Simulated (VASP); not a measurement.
Timings for Zr3MoS2: PBEsol and r²SCAN

The system is an interface cell of composition Zr3MoS2. A run at the r²SCAN level (6 atoms, 8×8×1 k mesh) needed 8.3 min in VASP, with 1 MPI rank on an AMD EPYC 9R45 (Zen 5). Every run below took under ten minutes.

Cell: 6 atoms, edges of 3.141, 3.141 and 25.426 Å, angles of 90°, 90° and 120°. Single point with forces and stress, run with VASP 6.6.1. Settings: plane waves to 400 eV with PAW (Mo_sv, S, Zr_sv); a 12×12×1 k mesh; no spin polarisation. PBEsol took 5.7 min with 1 MPI rank on an Intel Xeon Platinum 8481C (Sapphire Rapids). Result: no gap, largest force 0.013 eV/Å.

Another structure of this composition: 6 atoms, edges of 3.183, 3.183 and 25.203 Å, angles of 90°, 90° and 120°. Single point with forces and stress, computed with VASP 6.6.1. Settings: plane waves to 440 eV with PAW (Mo_sv, S, Zr_sv); an 8×8×1 k mesh; no spin polarisation. r²SCAN took 8.3 min with 1 MPI rank on an AMD EPYC 9R45 (Zen 5). Result: no gap, largest force 0.015 eV/Å.

The time of r²SCAN includes a first step with PBE, which took 2.2 min.

Each step of the r²SCAN run was launched with:
    mpirun -np 1 vasp_std > vasp.out

Times are wall-clock times, each measured once on a host shared with other jobs, which makes it rough. The results hold for the settings shown, and need not be converged.
